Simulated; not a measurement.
# How long does PBE0 take for C18H15BrTe?

C18H15BrTe has 35 atoms, and is taken here as neutral and with spin multiplicity 3, which need not be its ground state. A run at the PBE0-D4/def2-TZVP level (746 basis functions) took 14 s, on one NVIDIA H100 GPU and 2 threads of an AMD EPYC 7R13 (Zen 3). Every run below took under a minute.

Neighbour distances: Te–Br 2.84 Å, C–Te 2.15 to 2.24 Å, C–C 1.40 to 1.41 Å, C–H 1.10 Å. Single points, computed with an electronic-structure code. Settings: def2-TZVP (746 functions); unrestricted; no search from other starts; density fitting; core potential. Each one ran with one NVIDIA H100 GPU and 2 threads of an AMD EPYC 7R13 (Zen 3).
- PBE-D4 (started from an earlier run): 8.6 s; energy −3535.98568 hartree
- PBE0-D4: 14 s; energy −3536.13040 hartree

No ratio is drawn from the two times, since the runs differ in settings.

The PBE0-D4 run was launched with `dft run in.yaml --threads 2 --pin off --events-out ev --progress --plain --max-ram 22528MiB --backend cuda --devices 0, --max-vram 18GiB`.

Times are wall-clock times, each measured once on a shared host, where other jobs can slow it. Other jobs may have used the GPU too. The program was a development build of December 2026, and later builds may differ in speed. Results belong to these settings; their convergence is not shown here.
